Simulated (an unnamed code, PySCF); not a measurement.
# C6H8Ge at 4 levels of theory: results, times and hardware

C6H8Ge (SMILES C=[CH][GeH]1[CH]=CC=[CH]1) has 15 atoms, and is taken here as neutral and with spin multiplicity 1. A run at the CCSD(T)/def2-SVP level (156 basis functions) took 38 s in the unnamed code, on 4 threads of an Arm Neoverse V2.

Neighbour distances: Ge–C 1.95 to 1.96 Å, C–C 1.35 to 1.48 Å, Ge–H 1.55 Å, C–H 1.10 Å. Single points, run with the unnamed code. Each one ran with 4 threads of an Arm Neoverse V2.
- MP2 (def2-TZVPP, 346 functions; 15 frozen orbitals): 11 s; energy −2308.45565 hartree, correlation energy −1.20982 hartree
- CCSD(T) (def2-SVP, 156 functions; 15 frozen orbitals): 38 s; energy −2307.83854 hartree, correlation energy −1.11187 hartree

No ratio is drawn from the two times, since the runs differ in settings.

Another geometry was used too. Neighbour distances: Ge–C 1.96 Å, C–C 1.32 to 1.46 Å, Ge–H 1.51 Å, C–H 1.08 Å. TDDFT calculation with polarisability, run with PySCF 2.14.0 (with in-house routines). Settings: def2-SVPD (222 functions); density fitting; PBE0 (6 singlets and 2 triplets). Result: lowest singlet excitation 4.39 eV, HOMO–LUMO gap 5.25 eV.

Neighbour distances: Ge–C 1.96 Å, C–C 1.32 to 1.46 Å, Ge–H 1.51 Å, C–H 1.08 Å. Single point, run with the unnamed code. Settings: def2-SVP (156 functions); no search from other starts. r²SCAN-D4 took 2.0 s on 4 threads of an Arm Neoverse V2. Result: energy −2309.79997 hartree.

The CCSD(T)/def2-SVP run was launched with `dft run input.yaml --threads 4 --pin off --max-ram 7830MiB --events-out events.jsonl --progress --plain --runs-dir runs`.

Times are wall-clock times, each measured once on a host shared with other jobs, which makes it rough. The unnamed code was a development build of December 2026, and later builds may differ in speed. Unless noted, its times include a search for a lower state from other starts. Results belong to these settings; their convergence is not shown here.
